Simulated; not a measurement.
# Cd3N2 at 2 levels of theory: results, times and hardware

The system is a crystal of composition Cd3N2. A run at the r²SCAN level (5 atoms, 6×6×6 k mesh) took 50 s, on 1 thread of an Intel Xeon Platinum 8375C (Ice Lake).

Cell: 5 atoms, space group P-6m2, edges of 9.650, 9.650 and 4.242 Å, angles of 90°, 90° and 120°, 68.42 Å³ per atom. Single points with forces and stress, run with an electronic-structure code. Settings: a 6×6×6 k mesh; no spin polarisation. Each one ran with 1 thread of an Intel Xeon Platinum 8375C (Ice Lake).

| Method | Basis | Gap (eV) | Pressure (GPa) | Largest force (eV/Å) | Wall time | Notes |
| --- | --- | --- | --- | --- | --- | --- |
| PBE | PAW, 420 eV | 1.25 | 0.0 | 0.001 | 2.6 min | also bands on a path, DOS, Bader charges and populations |
| r²SCAN | PAW, 500 eV | 1.33 | −0.4 | 1.275 | 50 s |  |

No cost ratio is given, since the runs differ in settings.

The r²SCAN run was launched with `dft run input.yaml --threads 1 --pin off --max-ram 2560MiB --backend cpu --events-out ev --progress --plain --runs-dir out`.

Each time is the wall time of a single run on a shared host, where other jobs can slow it. The times of the program are those of a development build of December 2026. Gaps are read on the k mesh, which can miss the band edges. Results belong to these settings; their convergence is not shown here.
